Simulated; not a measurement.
# Timings for Cd7S7: PBE, HSE06 and more

Cd7S7 has 14 atoms, and is taken here with a charge of −1 and with spin multiplicity 2. A run at the HSE06-D4/def2-TZVP level (539 basis functions) finished in 16 s, on one NVIDIA H100 GPU and 2 threads of an AMD EPYC 7R13 (Zen 3), building on an earlier run. Every run below took under a minute.

Neighbour distances: Cd–Cd 3.20 to 3.55 Å, Cd–S 2.31 to 2.84 Å. Single points, computed with an electronic-structure code. Settings: def2-TZVP (539 functions); unrestricted; no search from other starts; density fitting; core potential. Hardware for each run: one NVIDIA H100 GPU and 2 threads of an AMD EPYC 7R13 (Zen 3).
- PBE-D4 (started from an earlier run): 11 s; energy −3961.25586 hartree
- HSE06-D4 (started from an earlier run): 16 s; energy −3961.33966 hartree
- PBE0-D4: 16 s; energy −3961.39655 hartree

No ratio to PBE-D4 is drawn for HSE06-D4 or PBE0-D4, because of different settings or a start from an earlier run.

The HSE06-D4 run was launched with `dft run in.yaml --threads 2 --pin off --events-out ev --progress --plain --max-ram 32768MiB --backend cuda --devices 0, --max-vram 18GiB`.

Each time is the wall time of a single run on a host shared with other jobs, which makes it rough. Other jobs may have used the GPU too. The program was a development build of December 2026, and later builds may differ in speed. Results belong to these settings; their convergence is not shown here.
